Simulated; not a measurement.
# GeNH3Se at 2 levels of theory: results, times and hardware

GeNH3Se (SMILES [NH2][GeH]=[Se]) has 6 atoms, and is taken here as neutral and with spin multiplicity 3, which need not be its ground state. A run at the r²SCAN-D4/def2-SVP level (93 basis functions) needed 5.4 s, on 2 threads of an Arm Neoverse V1.

Neighbour distances: Ge–Se 2.43 Å, Ge–N 1.84 Å, Ge–H 1.61 Å, N–H 1.01 Å. Single points, run with an electronic-structure code. Settings: unrestricted. Each run used 2 threads of an Arm Neoverse V1.
- r²SCAN-D4 (def2-SVP, 93 functions; no search from other starts): 5.4 s; energy −4534.44687 hartree
- HF (STO-3G, 44 functions): 1.6 s; energy −4480.77648 hartree

No cost ratio is given, since the runs differ in settings.

The r²SCAN-D4/def2-SVP run was launched with `dft run input.yaml --threads 2 --pin off --max-ram 4350MiB --events-out events.jsonl --progress --plain --runs-dir runs`.

Times are wall-clock times, each measured once on a host shared with other jobs, which makes it rough. The times of the program are those of a development build of December 2026. Unless noted, its times include a search for a lower state from other starts. Results belong to these settings; their convergence is not shown here.
